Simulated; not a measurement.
# MnSn3: results and run times by method

The system is a crystal of composition MnSn3. A run at the r²SCAN level (4 atoms, 10×10×10 k mesh) finished in 35 s, on 1 thread of an Arm Neoverse V1. Every run below took under a minute.

Cell: 4 atoms, space group Fm-3m, edges of 5.188 Å, angles of 60°, 24.68 Å³ per atom. Single points with forces and stress, run with an electronic-structure code. Settings: a 10×10×10 k mesh; no spin polarisation.

| Method | Basis | Gap (eV) | Pressure (GPa) | Wall time | Hardware | Notes |
| --- | --- | --- | --- | --- | --- | --- |
| PBE | PAW, 420 eV | none | −6.4 | 16 s | 1 thread, Intel Xeon at 2.5 GHz (Skylake/Cascade Lake) |  |
| r²SCAN | PAW, 500 eV | none | −8.3 | 35 s | 1 thread, Arm Neoverse V1 | also fields on a grid |

No cost ratio is given, since the runs differ in hardware and settings.

The r²SCAN run was launched with `dft run input.yaml --threads 1 --pin off --max-ram 2560MiB --backend cpu --events-out ev --progress --plain --runs-dir out`.

Each time is the wall time of a single run on a shared host, where other jobs can slow it. The program was a development build of December 2026, and later builds may differ in speed. Results belong to these settings; their convergence is not shown here.
